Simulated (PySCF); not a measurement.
What B97-2 and PBE0 cost for C5H11NO2

C5H11NO2 (SMILES CNC(=O)CCCO) has 19 atoms, and is taken here as neutral and with spin multiplicity 1. An NMR calculation at the PBE0/6-311G** level (210 basis functions) needed 28 s in PySCF, on 1 thread of an Arm Neoverse V2.

Neighbour distances include: C–O 1.22 to 1.40 Å, C–N 1.35 to 1.44 Å, C–C 1.52 to 1.53 Å, O–H 0.97 Å. NMR calculations with field gradients, run with PySCF 2.14.0 (with in-house routines). Settings: density fitting. Each one ran with 1 thread of an Arm Neoverse V2.

Method     Basis                     Mean C shielding (ppm)  Mean H shielding (ppm)  HOMO–LUMO gap (eV)  Wall time  Notes
B97-2      pcseg-1 (167 functions)   128.2                   29.20                   7.92                20 s
CAM-B3LYP  def2-SVP (167 functions)  131.5                   29.16                   10.85               27 s       continuum solvent, chloroform
PBE0       6-311G** (210 functions)  123.7                   29.31                   8.22                28 s

No ratio to B97-2/pcseg-1 is drawn for CAM-B3LYP/def2-SVP or PBE0/6-311G**, since the runs differ in settings.

Times are wall-clock times, each measured once on a host shared with other jobs, which makes it rough. Results belong to these settings; their convergence is not shown here.
